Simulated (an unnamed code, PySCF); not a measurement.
# The cost of calculations on C3H10FNSi2

C3H10FNSi2 (SMILES FCC1C[SiH2]N[SiH2]1) has 17 atoms, and is taken here as neutral and with spin multiplicity 1. A run at the CCSD(T)/def2-SVP level (156 basis functions) took 53 s in the unnamed code, on 2 threads of an Intel Xeon at 2.7 GHz.

Neighbour distances include: Si–N 1.73 Å, Si–C 1.90 to 1.91 Å, C–F 1.38 Å, C–C 1.52 to 1.53 Å. NMR calculations, computed with PySCF 2.14.0 (with in-house routines). Settings: density fitting. Each one ran with 1 thread of an AMD EPYC 7B13 (Zen 3).

| Method | Basis | Mean C shielding (ppm) | Mean H shielding (ppm) | HOMO–LUMO gap (eV) |
| --- | --- | --- | --- | --- |
| BP86 | 6-31G* (126 functions) | 149.6 | 28.87 | 5.50 |
| PBE0 | cc-pVDZ (156 functions) | 156.4 | 28.49 | 7.75 |

Another geometry was used too. Neighbour distances include: Si–N 1.75 Å, Si–C 1.90 to 1.92 Å, C–F 1.39 Å, C–C 1.52 to 1.55 Å. Single points, run with the unnamed code. Each one ran with 2 threads of an Intel Xeon at 2.7 GHz.

| Method | Basis | Energy (hartree) | Correlation energy (hartree) | Wall time | Notes |
| --- | --- | --- | --- | --- | --- |
| MP2 | def2-TZVPP (379 functions) | −852.58557 | −1.21293 | 23 s | 15 frozen orbitals |
| CCSD(T) | def2-SVP (156 functions) | −851.91150 | −1.06771 | 53 s | 15 frozen orbitals |

No cost ratio is given, since the runs differ in settings.

Another geometry was used too. Neighbour distances include: Si–N 1.73 to 1.74 Å, Si–C 1.90 to 1.91 Å, C–F 1.38 Å, C–C 1.51 to 1.53 Å. Single point, run with the unnamed code. Settings: def2-SVP (156 functions); no search from other starts. r²SCAN-D4 took 4.8 s on 2 threads of an Intel Xeon at 2.7 GHz. Result: energy −853.37707 hartree.

The CCSD(T)/def2-SVP run was launched with `dft run input.yaml --threads 2 --pin off --max-ram 5220MiB --events-out events.jsonl --progress --plain --runs-dir runs`.

Each time is the wall time of a single run on a shared host, where other jobs can slow it. The unnamed code was a development build of December 2026, and later builds may differ in speed. Unless noted, its times include a search for a lower state from other starts. The results hold for the settings shown, and need not be converged.
